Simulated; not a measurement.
# The cost of calculations on TiAl31P32

The system is a supercell of composition TiAl31P32 with a charge of +1 per cell. A run at the HSE06 level (64 atoms, 1×1×1 shifted k mesh) finished in 12 s, on one NVIDIA GB200 GPU and 8 threads of an Arm Neoverse V2.

Cell: 64 atoms, edges of 10.940 Å, angles of 90°, 20.46 Å³ per atom. Single points with forces, populations and analysis of states, computed with an electronic-structure code. Settings: a 1×1×1 shifted k mesh; no spin polarisation; symmetry off.

| Method | Basis | Gap (eV) | Largest force (eV/Å) | Wall time | Hardware |
| --- | --- | --- | --- | --- | --- |
| LDA | PAW, 420 eV | 1.25 | 0.079 | 5.4 s | 1 × NVIDIA H100 + 2 threads, AMD EPYC 7R13 (Zen 3) |
| PBE | PAW, 420 eV | 1.34 | 0.119 | 4.6 s | 1 × NVIDIA H100 + 2 threads, AMD EPYC 7R13 (Zen 3) |
| r²SCAN | PAW, 500 eV | 1.62 | 0.174 | 3.9 s | 1 × NVIDIA GB200 + 8 threads, Arm Neoverse V2 |
| HSE06 | PAW, 420 eV | 2.27 | 0.138 | 12 s | 1 × NVIDIA GB200 + 8 threads, Arm Neoverse V2 |
| PBE0 | PAW, 420 eV | 2.99 | 0.132 | 37 s | 1 × NVIDIA H100 + 2 threads, AMD EPYC 7R13 (Zen 3) |

No ratio to PBE is drawn for r²SCAN, HSE06 or PBE0, because of different hardware or settings or a GPU on a shared host. The gap is 0.93 eV wider with HSE06 than with PBE.

The HSE06 run was launched with `dft run in.yaml --threads 8 --pin off --max-ram 118750MiB --runs-dir r --events-out ev --progress --plain --backend cuda --devices 0, --max-vram 170GiB`.

Times are wall-clock times, each measured once on a shared host, where other jobs can slow it. Other jobs may have used the GPU too. The program was a development build of December 2026, and later builds may differ in speed. Gaps lie between the cell's highest filled and lowest empty level on the k mesh. The results hold for the settings shown, and need not be converged.
